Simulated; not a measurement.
# Ge3Te7: results and run times by method

Ge3Te7 has 10 atoms, and is taken here as neutral and with spin multiplicity 1. A run at the MP2/def2-SVP level (278 basis functions) took 77 s, on 4 threads of an Intel Xeon at 2.5 GHz, building on an earlier run.

Neighbour distances: Te–Te 2.74 to 2.85 Å, Ge–Te 2.53 to 3.22 Å, Ge–Ge 2.48 Å. Single points, run with an electronic-structure code. Settings: no search from other starts. Each one ran with 4 threads of an Intel Xeon at 2.5 GHz.
- PBE-D4 (def2-SVP, 278 functions; core potential; started from an earlier run): 17 s; energy −8105.75729 hartree, HOMO–LUMO gap 1.31 eV
- r²SCAN-D4 (def2-TZVP, 494 functions; core potential; started from an earlier run): 2.7 min; energy −8108.24045 hartree, HOMO–LUMO gap 1.53 eV
- HF (STO-3G, 243 functions): 55 s; energy −51985.48167 hartree, HOMO–LUMO gap 7.80 eV
- PBE0-D4 (def2-SVP, 278 functions; core potential; started from an earlier run): 51 s; energy −8105.99926 hartree, HOMO–LUMO gap 2.65 eV
- MP2 (def2-SVP, 278 functions; 55 frozen orbitals; core potential; started from an earlier run): 77 s; energy −8095.99239 hartree, correlation energy −1.52281 hartree

No ratio to PBE-D4/def2-SVP is drawn for r²SCAN-D4/def2-TZVP, PBE0-D4/def2-SVP or MP2/def2-SVP, because of different settings or a start from an earlier run.

The MP2/def2-SVP run was launched with `dft run in.yaml --threads 4 --pin off --events-out ev --progress --plain --max-ram 9574MiB`.

Each time is the wall time of a single run on a shared host, where other jobs can slow it. The program was a development build of December 2026, and later builds may differ in speed. The results hold for the settings shown, and need not be converged.
